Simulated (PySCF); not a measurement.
# What PBE0 and HSE06 cost for C8H7Cl

C8H7Cl (SMILES Cc1cc(Cl)cc2c1C2) has 16 atoms, and is taken here as neutral and with spin multiplicity 1. A TDDFT calculation at the HSE06/def2-SVPD level (243 basis functions) took 45 s in PySCF, on 1 thread of an Arm Neoverse V1.

Neighbour distances: C–Cl 1.73 Å, C–C 1.35 to 1.50 Å, C–H 1.08 to 1.09 Å. TDDFT calculations with polarisability, run with PySCF 2.14.0 (with in-house routines). Settings: def2-SVPD (243 functions); density fitting. Each one ran with 1 thread of an Arm Neoverse V1.
- HSE06 (6 singlets and 2 triplets; Tamm–Dancoff; continuum solvent, chloroform): 45 s; lowest singlet excitation 5.10 eV, HOMO–LUMO gap 5.48 eV
- PBE0 (6 singlets and 2 triplets): 46 s; lowest singlet excitation 5.05 eV, HOMO–LUMO gap 6.18 eV

No cost ratio is given, since the runs differ in settings.

Times are wall-clock times, each measured once on a shared host, where other jobs can slow it. Results belong to these settings; their convergence is not shown here.
